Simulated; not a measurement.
# Nb3O5: results and run times by method

Nb3O5 has 8 atoms, and is taken here with a charge of −1 and with spin multiplicity 1. A run at the PBE0-D4/def2-TZVPD level (320 basis functions) took 17 s, on one NVIDIA H100 GPU and 2 threads of an AMD EPYC 7R13 (Zen 3). Every run below took under a minute.

Neighbour distances: Nb–Nb 2.75 to 3.05 Å, Nb–O 1.68 to 1.96 Å. Single points, computed with an electronic-structure code. Settings: def2-TZVPD (320 functions); no search from other starts; core potential. Hardware for each run: one NVIDIA H100 GPU and 2 threads of an AMD EPYC 7R13 (Zen 3).

| Method | Energy (hartree) | HOMO–LUMO gap (eV) | Wall time | Notes |
| --- | --- | --- | --- | --- |
| PBE-D4 | −547.36861 | 0.37 | 14 s | started from an earlier run |
| r²SCAN-D4 | −547.55749 | 0.65 | 12 s | started from an earlier run |
| PBE0-D4 | −547.17851 | 1.74 | 17 s |  |

No ratio to PBE-D4 is drawn for r²SCAN-D4 or PBE0-D4, because of different settings or a start from an earlier run. The highest filled level lies above zero in at least one run, where the extra charge is then held only by the finite basis.

The PBE0-D4 run was launched with `dft run in.yaml --threads 2 --pin off --events-out ev --progress --plain --max-ram 32768MiB --backend cuda --devices 0, --max-vram 18GiB`.

Each time is the wall time of a single run on a host shared with other jobs, which makes it rough. Other jobs may have used the GPU too. The times of the program are those of a development build of December 2026. The results hold for the settings shown, and need not be converged.
